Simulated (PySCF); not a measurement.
# Timings for C7H10: LDA, HSE06 and more

C7H10 (SMILES C=CC1=CC(C)C1) has 17 atoms, and is taken here as neutral and with spin multiplicity 1. An NMR calculation at the HSE06/IGLO-II level (214 basis functions) took 48 s in PySCF, on 1 thread of an Arm Neoverse V1.

Neighbour distances: C–C 1.33 to 1.55 Å, C–H 1.07 to 1.09 Å. NMR calculations, computed with PySCF 2.14.0 (with in-house routines). Settings: density fitting. Hardware for each run: 1 thread of an Arm Neoverse V1.
- LDA (aug-cc-pVDZ, 251 functions): 47 s; mean C shielding 104.4 ppm, mean H shielding 27.70 ppm, HOMO–LUMO gap 3.73 eV
- HSE06 (IGLO-II, 214 functions): 48 s; mean C shielding 95.2 ppm, mean H shielding 28.64 ppm, HOMO–LUMO gap 4.92 eV
- PBE0 (pcSseg-1, 169 functions; also field gradients): 21 s; mean C shielding 93.3 ppm, mean H shielding 28.22 ppm, HOMO–LUMO gap 5.72 eV

No ratio to LDA/aug-cc-pVDZ is drawn for HSE06/IGLO-II or PBE0/pcSseg-1, since the runs differ in settings.

Each time is the wall time of a single run on a shared host, where other jobs can slow it. Results belong to these settings; their convergence is not shown here.
